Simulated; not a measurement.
# How long does CCSD(T) take for CH5BeFSi?

CH5BeFSi (SMILES [BeH][CH2][SiH2]F) has 9 atoms, and is taken here as neutral and with spin multiplicity 1. A run at the CCSD(T)/def2-TZVP level (148 basis functions) finished in 45 s, on 1 thread of an Arm Neoverse V1. Every run below took under a minute.

Neighbour distances include: Si–F 1.62 Å, Si–C 1.89 Å, Be–C 1.71 Å, Si–H 1.46 Å. Single points, computed with an electronic-structure code. Each run used 1 thread of an Arm Neoverse V1.

| Method | Basis | Energy (hartree) | Wall time | Notes |
| --- | --- | --- | --- | --- |
| r²SCAN-D4 | def2-SVP (80 functions) | −444.91152 | 2.4 s | no search from other starts |
| HF | STO-3G (29 functions) | −438.41072 | 0.16 s |  |

No cost ratio is given, since the runs differ in settings.

Another geometry was used too. Neighbour distances include: Si–F 1.64 Å, Si–C 1.86 Å, Be–C 1.68 Å, Si–H 1.49 Å. Single point, run with an electronic-structure code. Settings: def2-TZVP (148 functions). CCSD(T) (7 frozen orbitals) took 45 s on 1 thread of an Arm Neoverse V1. Result: energy −444.59423 hartree, correlation energy −0.66887 hartree.

The CCSD(T)/def2-TZVP run was launched with `dft run input.yaml --threads 1 --pin off --max-ram 2610MiB --events-out events.jsonl --progress --plain --runs-dir runs`.

Each time is the wall time of a single run on a shared host, where other jobs can slow it. The program was a development build of December 2026, and later builds may differ in speed. Unless noted, its times include a search for a lower state from other starts. Results belong to these settings; their convergence is not shown here.
